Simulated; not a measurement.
# C2H8N2O2Si: results and run times by method

C2H8N2O2Si (SMILES CO[SiH](N)NC=O) has 15 atoms, and is taken here as neutral and with spin multiplicity 1. A run at the CCSD(T)/def2-SVP level (142 basis functions) took 22 s, on 4 threads of an Arm Neoverse V2. Every run below took under a minute.

Neighbour distances include: Si–O 1.66 Å, Si–N 1.71 to 1.77 Å, C–O 1.21 to 1.40 Å, C–N 1.36 Å. Single points, run with an electronic-structure code. Each run used 4 threads of an Arm Neoverse V2.

| Method | Basis | Energy (hartree) | Correlation energy (hartree) | Wall time | Notes |
| --- | --- | --- | --- | --- | --- |
| MP2 | def2-TZVPP (340 functions) | −629.56686 | −1.33480 | 6.6 s | 11 frozen orbitals |
| CCSD(T) | def2-SVP (142 functions) | −628.86216 | −1.14789 | 22 s | 11 frozen orbitals |

No ratio is drawn from the two times, since the runs differ in settings.

Another geometry was used too. Neighbour distances include: Si–O 1.62 Å, Si–N 1.72 to 1.76 Å, C–O 1.21 to 1.39 Å, C–N 1.34 Å. Single point, run with an electronic-structure code. Settings: def2-SVP (142 functions); no search from other starts. r²SCAN-D4 took 1.5 s on 4 threads of an Arm Neoverse V2. Result: energy −630.01712 hartree.

The CCSD(T)/def2-SVP run was launched with `dft run input.yaml --threads 4 --pin off --max-ram 7830MiB --events-out events.jsonl --progress --plain --runs-dir runs`.

Each time is the wall time of a single run on a host shared with other jobs, which makes it rough. The times of the program are those of a development build of December 2026. Unless noted, its times include a search for a lower state from other starts. The results hold for the settings shown, and need not be converged.
